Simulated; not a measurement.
# CH9CuN4 at 3 levels of theory: results, times and hardware

CH9CuN4 has 15 atoms, and is taken here with a charge of +2 and with spin multiplicity 1. A run at the PBE0-D4/def2-TZVP level (254 basis functions) finished in 4.3 s, on 4 threads of an Arm Neoverse V2. Every run below took under ten seconds.

Neighbour distances: Cu–N 2.06 to 2.07 Å, Cu–C 1.93 Å, C–N 1.17 Å, N–H 1.02 to 1.03 Å. Single points, computed with an electronic-structure code. Settings: def2-TZVP (254 functions); no search from other starts. Hardware for each run: 4 threads of an Arm Neoverse V2.
- PBE-D4 (started from an earlier run): 2.6 s; energy −1901.96911 hartree, HOMO–LUMO gap 1.36 eV
- revPBE-D4 (started from an earlier run): 2.6 s; energy −1902.37594 hartree, HOMO–LUMO gap 1.36 eV
- PBE0-D4: 4.3 s; energy −1901.94333 hartree, HOMO–LUMO gap 3.21 eV

No ratio to PBE-D4 is drawn for PBE0-D4, since the runs differ in settings.

The PBE0-D4 run was launched with `dft run in.yaml --threads 4 --pin off --events-out ev --progress --plain --max-ram 4787MiB`.

Times are wall-clock times, each measured once on a host shared with other jobs, which makes it rough. The program was a development build of December 2026, and later builds may differ in speed. The results hold for the settings shown, and need not be converged.
